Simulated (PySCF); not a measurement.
# C5H13B2Dy at 2 levels of theory: results, times and hardware

C5H13B2Dy has 21 atoms, and is taken here with a charge of +1 and with spin multiplicity 1. A run at the CAM-B3LYP level (193 basis functions) finished in 62 s in PySCF, on 4 threads of an Intel Xeon at 2.5 GHz (Skylake/Cascade Lake), building on an earlier run. Every run below took under five minutes.

Neighbour distances include: Dy–C 2.51 to 2.54 Å, Dy–B 2.33 Å, C–C 1.42 to 1.43 Å, Dy–H 2.04 to 2.24 Å. Single points with forces, computed with PySCF 2.14.0. Settings: Dy lcecp-2-SVP with ECP54, C def2-SVP, H def2-SVP, B def2-SVP (193 functions); density fitting; 8 f electrons in the core, outside the multiplicity; started from an earlier run. Hardware for each run: 4 threads of an Intel Xeon at 2.5 GHz (Skylake/Cascade Lake).
- CAM-B3LYP: 62 s; energy −291.47197 hartree, HOMO–LUMO gap 6.72 eV
- ωB97X: 65 s; energy −291.61244 hartree, HOMO–LUMO gap 8.77 eV

No cost ratio is given, because of a start from an earlier run.

The CAM-B3LYP run was launched with `OMP_NUM_THREADS=4 python run.py`.

Times are wall-clock times, each measured once on a shared host, where other jobs can slow it. Results belong to these settings; their convergence is not shown here.
